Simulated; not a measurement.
Timings for K2SnBr6: PBEsol and r²SCAN

The system is a crystal of composition K2SnBr6. A relaxation of cell and atoms at the r²SCAN+rVV10 level (9 atoms, 6×6×2 k mesh) needed 2.6 min, on 4 threads of an Arm Neoverse V2. Every run below took under five minutes.

Starting cell: 9 atoms, space group C2/m, edges of 6.102, 6.102 and 11.721 Å, angles of 96.5°, 96.5° and 42.8°, 32.67 Å³ per atom. Relaxation of cell and atoms, computed with an electronic-structure code. Settings: plane waves to 500 eV with PAW; a 6×6×2 k mesh; no spin polarisation. r²SCAN+rVV10 took 2.6 min on 4 threads of an Arm Neoverse V2. Result: relaxed volume 32.12 Å³/atom, no gap.

Starting cell: 9 atoms, space group C2/m, edges of 7.096, 7.096 and 9.852 Å, angles of 111.5°, 111.5° and 41.4°, 33.53 Å³ per atom. Relaxation of cell and atoms, computed with an electronic-structure code. Further output: fields on a grid. Settings: plane waves to 420 eV with PAW; a 4×4×2 k mesh; no spin polarisation. PBEsol took 1.7 min on 4 threads of an Arm Neoverse V2. Result: relaxed volume 32.67 Å³/atom, no gap.

The r²SCAN+rVV10 run was launched with:
    dft run input.yaml --threads 4 --pin off --max-ram 4608MiB --backend cpu --events-out ev --progress --plain --runs-dir out

Times are wall-clock times, each measured once on a host shared with other jobs, which makes it rough. The program was a development build of December 2026, and later builds may differ in speed. The results hold for the settings shown, and need not be converged.
